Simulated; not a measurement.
# BSn8O16 at 3 levels of theory: results, times and hardware

The system is a supercell of composition BSn8O16 with a charge of +1 per cell. A run at the HSE06 level (25 atoms, 1×1×1 shifted k mesh) finished in 20 s, on 8 threads of an Intel Xeon Platinum 8259CL (Cascade Lake), building on an earlier run. Every run below took under a minute.

Cell: 25 atoms, edges of 6.827, 6.827 and 6.476 Å, angles of 90°, 12.07 Å³ per atom. Single points with forces, computed with an electronic-structure code. Settings: a 1×1×1 shifted k mesh; no spin polarisation. Each one ran with 8 threads of an Intel Xeon Platinum 8259CL (Cascade Lake).
- PBE (plane waves to 550 eV with PAW (an earlier set)): 3.5 s; gap 1.63 eV, largest force 0.036 eV/Å
- r²SCAN (plane waves to 500 eV with PAW (an earlier set)): 4.1 s; gap 1.71 eV, largest force 0.125 eV/Å
- HSE06 (plane waves to 420 eV with PAW (an earlier set); started from an earlier run; also populations and analysis of states): 20 s; gap 2.24 eV, largest force 0.273 eV/Å

No ratio to PBE is drawn for r²SCAN or HSE06, since the runs differ in settings. At one k point in this cell, the results of HSE06 may be off.

The HSE06 run was launched with `dft run input.yaml --threads 8 --pin off --max-ram 19783MiB --backend cpu --events-out ev --progress --plain --runs-dir out`.

Each time is the wall time of a single run on a host shared with other jobs, which makes it rough. The times of the program are those of a development build of December 2026. Gaps lie between the cell's highest filled and lowest empty level on the k mesh. The 1×1×1 mesh is coarse, and a denser one would cost more. The results hold for the settings shown, and need not be converged.
